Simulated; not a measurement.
C4H3NO: results and run times by method

C4H3NO has 9 atoms, and is taken here as neutral and with spin multiplicity 1. A geometry optimisation at the B3LYP-D4/6-31G* level (96 basis functions) took 23 s, on 2 threads of an Intel Xeon 6975P-C (Granite Rapids). Every run below took under a minute.

Neighbour distances at the start include: C–O 1.35 Å, C–N 1.53 Å, C–C 1.22 to 1.50 Å, O–H 1.01 Å. Geometry optimisations, computed with an electronic-structure code.

Method    Basis                  Energy (hartree)  Dipole (D)  Wall time  Hardware
B3LYP-D4  6-31G* (96 functions)  −284.05097        1.11        23 s       2 threads, Intel Xeon 6975P-C (Granite Rapids)
PBE0-D4   STO-3G (33 functions)  −280.07001        0.49        21 s       1 thread, Arm Neoverse V1

No ratio is drawn from the two times, since the runs differ in hardware and settings.

The B3LYP-D4/6-31G* run was launched with:
    dft run input.yaml --threads 2 --pin off --max-ram 3072MiB --backend cpu --events-out ev --progress --plain --runs-dir out

Times are wall-clock times, each measured once on a shared host, where other jobs can slow it. The times of the program are those of a development build of December 2026. Unless noted, its times include a search for a lower state from other starts. The results hold for the settings shown, and need not be converged.
